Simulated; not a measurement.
# The cost of calculations on C2H7BClFSi

C2H7BClFSi (SMILES CC([SiH3])(Cl)BF) has 13 atoms, and is taken here as neutral and with spin multiplicity 1. A geometry optimisation at the PBE0/STO-3G level (45 basis functions) took 96 s, on 1 thread of an Intel Xeon 6975P-C (Granite Rapids).

Neighbour distances at the start include: C–Cl 1.73 Å, Si–C 1.85 Å, B–F 1.43 Å, C–C 1.51 Å. Geometry optimisations, computed with an electronic-structure code.
- PBE-D4 (def2-SVP, 127 functions): 44 s on 2 threads of an Intel Xeon Platinum 8488C (Sapphire Rapids); energy −953.88394 hartree, dipole 1.17 D
- PBE0 (STO-3G, 45 functions): 96 s on 1 thread of an Intel Xeon 6975P-C (Granite Rapids); energy −943.36488 hartree, dipole 2.35 D

No ratio is drawn from the two times, since the runs differ in hardware and settings.

The PBE0/STO-3G run was launched with `dft run input.yaml --threads 1 --pin off --max-ram 2048MiB --backend cpu --events-out ev --progress --plain --runs-dir out`.

Times are wall-clock times, each measured once on a host shared with other jobs, which makes it rough. The program was a development build of December 2026, and later builds may differ in speed. Unless noted, its times include a search for a lower state from other starts. Results belong to these settings; their convergence is not shown here.
